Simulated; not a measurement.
# CFNaO: results and run times by method

CFNaO (SMILES O=[C+][Na-][F]) has 4 atoms, and is taken here as neutral and with spin multiplicity 3, which need not be its ground state. A run at the PBE0/def2-TZVPD level (152 basis functions) finished in 16 s, on 2 threads of an Arm Neoverse V2. Every run below took under a minute.

Neighbour distances: Na–F 1.96 Å, Na–C 2.49 Å, C–O 1.13 Å. Single point, computed with an electronic-structure code. Settings: def2-TZVPD (152 functions); unrestricted. PBE0 took 16 s on 2 threads of an Arm Neoverse V2. Result: energy −375.07864 hartree.

Another geometry was used too. Neighbour distances: Na–F 1.78 Å, Na–C 2.29 Å, C–O 1.13 Å. Single point, computed with an electronic-structure code. Settings: def2-SVP (57 functions); unrestricted; no search from other starts. r²SCAN-D4 took 1.3 s on 2 threads of an Arm Neoverse V2. Result: energy −374.95185 hartree.

The PBE0/def2-TZVPD run was launched with `dft run input.yaml --threads 2 --pin off --max-ram 4350MiB --events-out events.jsonl --progress --plain --runs-dir runs`.

Times are wall-clock times, each measured once on a host shared with other jobs, which makes it rough. The times of the program are those of a development build of December 2026. Unless noted, its times include a search for a lower state from other starts. Results belong to these settings; their convergence is not shown here.
